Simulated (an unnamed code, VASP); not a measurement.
# Cd4Zn4Se4S4: results and run times by method

The system is an interface cell of composition Cd4Zn4Se4S4. A run at the HSE06 level (16 atoms, 4×3×1 k mesh) needed 9.1 s in the unnamed code, on one NVIDIA GB200 GPU and 8 threads of an Arm Neoverse V2.

Cell: 16 atoms, edges of 4.119, 5.824 and 15.969 Å, angles of 90°. Single points with forces, populations and analysis of states, run with the unnamed code. Settings: a 4×3×1 k mesh; no spin polarisation. Each one ran with one NVIDIA GB200 GPU and 8 threads of an Arm Neoverse V2.

| Method | Basis | Gap (eV) | Largest force (eV/Å) | Wall time |
| --- | --- | --- | --- | --- |
| r²SCAN | PAW, 500 eV | 1.56 | 0.043 | 3.4 s |
| HSE06 | PAW, 420 eV | 2.12 | 0.063 | 9.1 s |

No ratio is drawn from the two times, since the runs differ in settings.

The cell is the same as above. Single points with forces and stress, run with VASP 6.6.1. Settings: no spin polarisation.

| Method | Basis | k mesh | Gap (eV) | Largest force (eV/Å) | Hardware | Notes |
| --- | --- | --- | --- | --- | --- | --- |
| PBEsol | PAW (Cd, S, Se, Zn), 400 eV | 6×4×2 | 0.94 | 0.027 | 1 MPI rank, Intel Xeon (Emerald Rapids) | also fields on a grid |
| r²SCAN | PAW (Cd, S, Se, Zn), 440 eV | 4×3×1 | 1.56 | 0.071 | 1 MPI rank, Intel Xeon |  |

The HSE06 run was launched with `dft run in.yaml --threads 8 --pin off --max-ram 118750MiB --runs-dir r --events-out ev --progress --plain --backend cuda --devices 0, --max-vram 170GiB`.

Times are wall-clock times, each measured once on a host shared with other jobs, which makes it rough. Other jobs may have used the GPU too. The times of the unnamed code are those of a development build of December 2026. Gaps lie between the cell's highest filled and lowest empty level on the k mesh. The results hold for the settings shown, and need not be converged.
